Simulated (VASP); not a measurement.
# Timings for SrAl3: PBE and r²SCAN

The system is a crystal of composition SrAl3. A run at the r²SCAN level (4 atoms, 8×8×8 k mesh) finished in 3.5 min in VASP, with 1 MPI rank on an Intel Xeon Platinum 8259CL (Cascade Lake). Every run below took under five minutes.

Cell: 4 atoms, space group Pm-3m, edges of 4.474 Å, angles of 90°, 22.38 Å³ per atom. Single points, run with VASP 6.6.1. Settings: plane waves to 520 eV with PAW (Al, Sr_sv); an 8×8×8 k mesh; no spin polarisation. Hardware for each run: 1 MPI rank on an Intel Xeon Platinum 8259CL (Cascade Lake).
- PBE: 53 s; no gap, pressure 0.0 GPa
- r²SCAN: 3.5 min; no gap, pressure −0.5 GPa

With matching settings and hardware, r²SCAN took about 4.0 times as long as PBE. The time of r²SCAN includes a first step with PBE, which took 57 s.

Each step of the r²SCAN run was launched with `mpirun -np 1 vasp_std > vasp.out`.

Each time is the wall time of a single run on a host shared with other jobs, which makes it rough. The results hold for the settings shown, and need not be converged.
